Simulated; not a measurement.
The cost of calculations on C6N2O8S2V

C6N2O8S2V has 19 atoms, and is taken here with a charge of −2 and with spin multiplicity 2. A run at the RPA@PBE/def2-SVP level (291 basis functions) took 5.5 s, on one NVIDIA H100 GPU and 2 threads of an AMD EPYC 7R13 (Zen 3), building on an earlier run.

Neighbour distances include: V–O 1.93 Å, V–N 2.00 Å, V–C 2.82 Å, C–S 1.63 Å. Single points, run with an electronic-structure code. Settings: unrestricted; no search from other starts; started from an earlier run. Each one ran with one NVIDIA H100 GPU and 2 threads of an AMD EPYC 7R13 (Zen 3).

Method     Basis                      Energy (hartree)  Correlation energy (hartree)  Wall time  Notes
PBE-D4     def2-SVP (291 functions)   −2678.13715       –                             4.7 s
r²SCAN-D4  def2-TZVP (615 functions)  −2680.61838       –                             11 s       density fitting
PBE0-D4    def2-SVP (291 functions)   −2678.12172       –                             4.9 s
ωB97M-V    def2-TZVP (615 functions)  −2680.76614       –                             23 s       density fitting
MP2        def2-SVP (291 functions)   −2675.18529       −3.10681                      5.5 s      31 frozen orbitals
RPA@PBE    def2-SVP (291 functions)   −2676.43735       −4.67815                      5.5 s      31 frozen orbitals

No ratio to PBE-D4/def2-SVP is drawn for the higher levels, because of different settings or a start from an earlier run. The highest filled level lies above zero in at least one run, where the extra charge is then held only by the finite basis.

The RPA@PBE/def2-SVP run was launched with:
    dft run in.yaml --threads 2 --pin off --events-out ev --progress --plain --max-ram 22528MiB --backend cuda --devices 0, --max-vram 18GiB

Each time is the wall time of a single run on a host shared with other jobs, which makes it rough. Other jobs may have used the GPU too. The program was a development build of December 2026, and later builds may differ in speed. Results belong to these settings; their convergence is not shown here.
